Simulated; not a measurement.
What r²SCAN and PBE0 cost for C2H2P2

C2H2P2 (SMILES C=C1P=P1) has 6 atoms, and is taken here as neutral and with spin multiplicity 3, which need not be its ground state. A run at the PBE0/def2-TZVPD level (178 basis functions) needed 9.9 s, on 1 thread of an Arm Neoverse V2. Every run below took under a minute.

Neighbour distances: P–P 2.08 Å, C–P 1.82 Å, C–C 1.34 Å, C–H 1.10 Å. Single point, run with an electronic-structure code. Settings: def2-TZVPD (178 functions); unrestricted. PBE0 took 9.9 s on 1 thread of an Arm Neoverse V2. Result: energy −759.71304 hartree.

Another geometry was used too. Neighbour distances: P–P 2.05 Å, C–P 1.80 Å, C–C 1.32 Å, C–H 1.08 Å. Single point, run with an electronic-structure code. Settings: def2-SVP (74 functions); unrestricted; no search from other starts. r²SCAN-D4 took 3.6 s on 1 thread of an Arm Neoverse V2. Result: energy −759.64526 hartree.

The PBE0/def2-TZVPD run was launched with:
    dft run input.yaml --threads 1 --pin off --max-ram 2610MiB --events-out events.jsonl --progress --plain --runs-dir runs

Each time is the wall time of a single run on a host shared with other jobs, which makes it rough. The times of the program are those of a development build of December 2026. Unless noted, its times include a search for a lower state from other starts. Results belong to these settings; their convergence is not shown here.
